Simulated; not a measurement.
# Timings for C2H9NSi2: PBE, CCSD(T) and more

C2H9NSi2 (SMILES C[SiH2][SiH2]C=N) has 14 atoms, and is taken here as neutral and with spin multiplicity 1. A run at the CCSD(T)/def2-TZVPP level (303 basis functions) needed 15 min, on 4 threads of an Arm Neoverse V1.

Neighbour distances include: Si–Si 2.34 Å, Si–C 1.87 to 1.90 Å, C–N 1.27 Å, Si–H 1.49 Å. Single points, computed with an electronic-structure code. Hardware for each run: 4 threads of an Arm Neoverse V1.

| Method | Basis | Energy (hartree) | Correlation energy (hartree) | HOMO–LUMO gap (eV) | Dipole (D) | Wall time | Notes |
| --- | --- | --- | --- | --- | --- | --- | --- |
| PBE-D4 | def2-TZVPP (303 functions) | −714.94072 | – | 3.95 | 1.51 | 3.5 s | also forces |
| r²SCAN-D4 | def2-TZVPP (303 functions) | −715.27983 | – | 4.42 | 1.54 | 7.0 s | also forces |
| B3LYP-D4 | def2-TZVPP (303 functions) | −715.48494 | – | 6.02 | 1.53 | 9.0 s | also forces |
| PBE0-D4 | def2-TZVPP (303 functions) | −715.01312 | – | 6.46 | – | 4.8 s |  |
| ωB97X-V | def2-TZVPP (303 functions) | −715.28321 | – | 11.20 | – | 12 s |  |
| B2PLYP | def2-TZVPP (303 functions) | −715.04888 | – | – | – | 9.5 s | 13 frozen orbitals |
| MP2 | def2-QZVPP (581 functions) | −714.21350 | −0.84478 | – | – | 53 s | 13 frozen orbitals |
| CCSD(T) | def2-TZVPP (303 functions) | −714.23622 | −0.89148 | – | – | 15 min | 13 frozen orbitals |

At the same numerical settings on the same kind of machine, r²SCAN-D4/def2-TZVPP took about 2.0 times as long as PBE-D4/def2-TZVPP, and B3LYP-D4/def2-TZVPP about 2.6 times. No ratio to PBE-D4/def2-TZVPP is drawn for the other higher levels, since the runs differ in settings.

The CCSD(T)/def2-TZVPP run was launched with `dft run in.yaml --threads 4 --pin off --events-out ev --progress --plain --max-ram 10444MiB`.

Times are wall-clock times, each measured once on a host shared with other jobs, which makes it rough. The times of the program are those of a development build of December 2026. Unless noted, its times include a search for a lower state from other starts. Results belong to these settings; their convergence is not shown here.
